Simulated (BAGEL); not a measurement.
What HF and B3LYP cost for CH3ClGaN

CH3ClGaN (SMILES C#[N+][GaH2-][Cl]) has 7 atoms, and is taken here as neutral and with spin multiplicity 1. A run at the B3LYP/def2-SVP level (93 basis functions) took 28 s in BAGEL, on 1 thread of an Intel Xeon Platinum 8259CL (Cascade Lake). Every run below took under a minute.

Neighbour distances include: Ga–Cl 2.08 Å, Ga–N 2.13 Å, C–N 1.14 Å, Ga–H 1.54 to 1.55 Å. Single points, computed with BAGEL 1.2.2. Settings: def2-SVP (93 functions); density fitting with qzvpp-jkfit. Each run used 1 thread of an Intel Xeon Platinum 8259CL (Cascade Lake).

Method  Energy (hartree)  HOMO–LUMO gap (eV)  Dipole (D)  Wall time
HF      −2476.37320       13.28               6.77        3.9 s
B3LYP   −2479.32800       5.50                6.17        28 s
PBE0    −2478.74456       6.00                6.25        17 s

With matching settings and hardware, PBE0 took about 4.5 times as long as HF.

The B3LYP run was launched with:
    BAGEL_NUM_THREADS=1 BAGEL job.json > job.out

Times are wall-clock times, each measured once on a host shared with other jobs, which makes it rough. The results hold for the settings shown, and need not be converged.
